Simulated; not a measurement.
# CH5InSe: results and run times by method

CH5InSe has 8 atoms, and is taken here as neutral and with spin multiplicity 1. A run at the r²SCAN-D4/def2-SVP level (97 basis functions) took 1.8 s, on 2 threads of an Intel Xeon Platinum 8375C (Ice Lake).

Neighbour distances include: In–Se 3.18 Å, In–C 2.23 Å, C–Se 1.97 Å, In–H 1.72 to 1.73 Å. Single points, computed with an electronic-structure code. Each run used 2 threads of an Intel Xeon Platinum 8375C (Ice Lake).

| Method | Basis | Energy (hartree) | HOMO–LUMO gap (eV) | Wall time | Notes |
| --- | --- | --- | --- | --- | --- |
| r²SCAN-D4 | def2-SVP (97 functions) | −2632.45970 | 3.23 | 1.8 s | no search from other starts; core potential |
| HF | STO-3G (55 functions) | −8096.72138 | – | 0.95 s |  |

No cost ratio is given, since the runs differ in settings.

The r²SCAN-D4/def2-SVP run was launched with `dft run input.yaml --threads 2 --pin off --max-ram 5220MiB --events-out events.jsonl --progress --plain --runs-dir runs`.

Times are wall-clock times, each measured once on a shared host, where other jobs can slow it. The program was a development build of December 2026, and later builds may differ in speed. Unless noted, its times include a search for a lower state from other starts. Results belong to these settings; their convergence is not shown here.
